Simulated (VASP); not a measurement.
# The cost of calculations on Ca

The system is a crystal of composition Ca. A run at the r²SCAN level (3 atoms, 6×6×6 k mesh) finished in 41 min in VASP, with 1 MPI rank on an Intel Xeon (Emerald Rapids).

Cell: 3 atoms, space group R-3m, edges of 10.347 Å, angles of 23.2°, 50.38 Å³ per atom. Single points with forces and stress, computed with VASP 6.6.1. Settings: a 6×6×6 k mesh; no spin polarisation.

| Method | Basis | Gap (eV) | Pressure (GPa) | Largest force (eV/Å) | Wall time | Hardware | Notes |
| --- | --- | --- | --- | --- | --- | --- | --- |
| PBEsol | PAW (Ca_sv), 500 eV | none | −2.7 | 0.003 | 9.4 min | 1 MPI rank, Intel Xeon |  |
| r²SCAN | PAW (Ca_sv), 550 eV | none | −2.0 | 0.008 | 41 min | 1 MPI rank, Intel Xeon (Emerald Rapids) | also fields on a grid |

No cost ratio is given, since the runs differ in hardware and settings. The time of r²SCAN includes a first step with PBE, which took 7.3 min.

Each step of the r²SCAN run was launched with `mpirun -np 1 vasp_std > vasp.out`.

Times are wall-clock times, each measured once on a host shared with other jobs, which makes it rough. The results hold for the settings shown, and need not be converged.
